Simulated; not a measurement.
How long does CCSD(T) take for C5H11Br?

C5H11Br (SMILES CCCC(C)Br) has 17 atoms, and is taken here as neutral and with spin multiplicity 1. A run at the CCSD(T)/def2-SVP level (157 basis functions) took 48 s, on 4 threads of an Arm Neoverse V1. Every run below took under a minute.

Neighbour distances: C–Br 1.97 Å, C–C 1.51 to 1.52 Å, C–H 1.10 to 1.11 Å. Single points, run with an electronic-structure code. Each run used 4 threads of an Arm Neoverse V1.

Method   Basis                       Energy (hartree)  Correlation energy (hartree)  Wall time  Notes
MP2      def2-TZVPP (357 functions)  −2769.40472       −1.16148                      11 s       14 frozen orbitals
CCSD(T)  def2-SVP (157 functions)    −2768.77156       −1.05573                      48 s       14 frozen orbitals

No cost ratio is given, since the runs differ in settings.

Another geometry was used too. Neighbour distances: C–Br 1.98 Å, C–C 1.52 to 1.53 Å, C–H 1.09 Å. Single point, run with an electronic-structure code. Settings: def2-SVP (157 functions); no search from other starts. r²SCAN-D4 took 2.1 s on 4 threads of an Arm Neoverse V1. Result: energy −2770.73292 hartree.

The CCSD(T)/def2-SVP run was launched with:
    dft run input.yaml --threads 4 --pin off --max-ram 7830MiB --events-out events.jsonl --progress --plain --runs-dir runs

Times are wall-clock times, each measured once on a host shared with other jobs, which makes it rough. The times of the program are those of a development build of December 2026. Unless noted, its times include a search for a lower state from other starts. Results belong to these settings; their convergence is not shown here.
